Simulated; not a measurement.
# The cost of calculations on C5H3N3S

C5H3N3S (SMILES N#Cc1ncncc1S) has 12 atoms, and is taken here as neutral and with spin multiplicity 1. A run at the CCSD(T)/def2-SVP level (145 basis functions) needed 35 s, on 4 threads of an Arm Neoverse V1. Every run below took under a minute.

Neighbour distances include: C–S 1.75 Å, C–N 1.16 to 1.33 Å, C–C 1.41 to 1.44 Å, S–H 1.35 Å. Single points, computed with an electronic-structure code. Each one ran with 4 threads of an Arm Neoverse V1.
- MP2 (def2-TZVPP, 332 functions; 13 frozen orbitals): 12 s; energy −753.59375 hartree, correlation energy −1.51642 hartree
- CCSD(T) (def2-SVP, 145 functions; 13 frozen orbitals): 35 s; energy −752.86090 hartree, correlation energy −1.32507 hartree

No ratio is drawn from the two times, since the runs differ in settings.

Another geometry was used too. Neighbour distances include: C–S 1.75 Å, C–N 1.15 to 1.33 Å, C–C 1.40 to 1.42 Å, S–H 1.34 Å. Single point, run with an electronic-structure code. Settings: def2-SVP (145 functions); no search from other starts. r²SCAN-D4 took 2.1 s on 4 threads of an Arm Neoverse V1. Result: energy −754.13813 hartree.

The CCSD(T)/def2-SVP run was launched with `dft run input.yaml --threads 4 --pin off --max-ram 7830MiB --events-out events.jsonl --progress --plain --runs-dir runs`.

Times are wall-clock times, each measured once on a host shared with other jobs, which makes it rough. The times of the program are those of a development build of December 2026. Unless noted, its times include a search for a lower state from other starts. Results belong to these settings; their convergence is not shown here.
